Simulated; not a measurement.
# How long does RPA@PBE take for C6H8CuN?

C6H8CuN has 16 atoms, and is taken here as neutral and with spin multiplicity 1. A run at the RPA@PBE/def2-TZVP level (310 basis functions) finished in 18 s, on 4 threads of an Arm Neoverse V1, building on an earlier run. Every run below took under a minute.

Neighbour distances include: Cu–N 1.90 Å, Cu–C 1.90 Å, C–N 1.35 Å, C–C 1.39 to 1.40 Å. Single points, run with an electronic-structure code. Settings: no search from other starts. Each run used 4 threads of an Arm Neoverse V1.

| Method | Basis | Energy (hartree) | Correlation energy (hartree) | HOMO–LUMO gap (eV) | Dipole (D) | Wall time | Notes |
| --- | --- | --- | --- | --- | --- | --- | --- |
| PBE-D4 | def2-TZVP (310 functions) | −1928.25243 | – | 1.67 | 6.87 | 7.0 s | started from an earlier run; also forces |
| r²SCAN-D4 | def2-TZVP (310 functions) | −1928.67279 | – | 1.83 | – | 12 s | started from an earlier run |
| HF | STO-3G (61 functions) | −1903.02524 | – | 6.44 | – | 1.0 s |  |
| B3LYP-D4 | def2-TZVP (310 functions) | −1928.92893 | – | 3.07 | – | 9.0 s | started from an earlier run |
| PBE0-D4 | def2-TZVP (310 functions) | −1928.26187 | – | 3.38 | – | 10 s | started from an earlier run |
| r²SCANh-D4 | def2-TZVP (310 functions) | −1928.63252 | – | 2.49 | – | 15 s | started from an earlier run |
| MP2 | def2-TZVP (310 functions) | −1926.95361 | −1.62613 | – | – | 13 s | 16 frozen orbitals; started from an earlier run |
| RPA@PBE | def2-TZVP (310 functions) | −1927.61732 | −2.40607 | – | – | 18 s | 16 frozen orbitals; started from an earlier run |

No ratio to PBE-D4/def2-TZVP is drawn for the higher levels, since the runs differ in settings.

The RPA@PBE/def2-TZVP run was launched with `dft run in.yaml --threads 4 --pin off --events-out ev --progress --plain --max-ram 4787MiB`.

Times are wall-clock times, each measured once on a shared host, where other jobs can slow it. The times of the program are those of a development build of December 2026. Results belong to these settings; their convergence is not shown here.
